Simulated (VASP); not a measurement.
# Timings for LiRu3B2: PBE and r²SCAN

The system is a crystal of composition LiRu3B2. A run at the r²SCAN level (6 atoms, 7×7×11 k mesh) finished in 4.0 min in VASP, with 1 MPI rank on an Intel Xeon Platinum 8488C (Sapphire Rapids).

Cell: 6 atoms, space group P6/mmm, edges of 5.098, 5.098 and 2.807 Å, angles of 90°, 90° and 120°, 10.53 Å³ per atom. Single point with forces and stress, run with VASP 6.6.1. Settings: plane waves to 520 eV with PAW (B, Li_sv, Ru_pv); a 7×7×11 k mesh; no spin polarisation. r²SCAN took 4.0 min with 1 MPI rank on an Intel Xeon Platinum 8488C (Sapphire Rapids). Result: no gap.

The time of r²SCAN includes a first step with PBE, which took 55 s.

Cell: 6 atoms, space group P6/mmm, edges of 5.098, 5.098 and 2.807 Å, angles of 90°, 90° and 120°, 10.53 Å³ per atom. Single point with forces, stress and populations, run with VASP 6.6.1. Settings: plane waves to 750 eV with PAW (B, Li_sv, Ru_pv); a 6×6×10 k mesh; noncollinear spin. PBE+SOC took 65 min with 1 MPI rank on an AMD EPYC (Zen 5). Result: pressure 54.3 GPa.

Each step of the r²SCAN run was launched with `mpirun -np 1 vasp_std > vasp.out`.

Each time is the wall time of a single run on a host shared with other jobs, which makes it rough. Results belong to these settings; their convergence is not shown here.
